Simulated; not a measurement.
# CH6NO2Ta: results and run times by method

CH6NO2Ta (SMILES [CH3][Ta](=[NH])([OH])[OH]) has 11 atoms, and is taken here as neutral and with spin multiplicity 1. A run at the CCSD(T)/def2-TZVPP level (264 basis functions) finished in 1.7 min, on 4 threads of an AMD EPYC 9R45 (Zen 5).

Neighbour distances include: Ta–O 1.91 Å, Ta–N 1.77 Å, Ta–C 2.17 Å, O–H 0.96 Å. Single points, run with an electronic-structure code. Settings: core potential. Each run used 4 threads of an AMD EPYC 9R45 (Zen 5).

| Method | Basis | Energy (hartree) | Correlation energy (hartree) | HOMO–LUMO gap (eV) | Dipole (D) | Wall time | Notes |
| --- | --- | --- | --- | --- | --- | --- | --- |
| BLYP-D4 | def2-TZVPP (264 functions) | −304.15729 | – | 4.94 | – | 0.85 s |  |
| revPBE-D4 | def2-TZVPP (264 functions) | −304.22030 | – | 5.02 | – | 0.90 s |  |
| B97M-V | def2-TZVPP (264 functions) | −304.15952 | – | 5.49 | – | 3.1 s |  |
| r²SCAN-D4 | def2-TZVPP (264 functions) | −304.11940 | – | 5.45 | 1.28 | 1.8 s | also forces |
| HSE06-D4 | def2-TZVPP (264 functions) | −303.91474 | – | 6.44 | – | 1.3 s |  |
| PBE0-D4 | def2-TZVPP (264 functions) | −303.92811 | – | 7.23 | – | 1.2 s |  |
| r²SCANh-D4 | def2-TZVPP (264 functions) | −304.07990 | – | 6.28 | – | 1.9 s |  |
| B2PLYP | def2-TZVPP (264 functions) | −303.92837 | – | – | – | 2.4 s | 4 frozen orbitals |
| MP2 | def2-QZVPP (489 functions) | −303.60819 | −1.40797 | – | – | 7.0 s | 4 frozen orbitals |
| RPA@PBE | def2-TZVPP (264 functions) | −304.05787 | −1.94788 | – | – | 2.5 s | 4 frozen orbitals |
| CCSD(T) | def2-TZVPP (264 functions) | −303.53312 | −1.34549 | – | – | 1.7 min | 4 frozen orbitals |

On like hardware and at like settings, B2PLYP/def2-TZVPP took about 0.77 times as long as B97M-V/def2-TZVPP, RPA@PBE/def2-TZVPP about 0.82 times and CCSD(T)/def2-TZVPP about 32 times. A ratio under one can come from fewer iterations or a quieter host. No ratio to B97M-V/def2-TZVPP is drawn for MP2/def2-QZVPP, since the runs differ in settings.

The CCSD(T)/def2-TZVPP run was launched with `dft run in.yaml --threads 4 --pin off --events-out ev --progress --plain --max-ram 10444MiB`.

Times are wall-clock times, each measured once on a shared host, where other jobs can slow it. The times of the program are those of a development build of December 2026. Unless noted, its times include a search for a lower state from other starts. The results hold for the settings shown, and need not be converged.
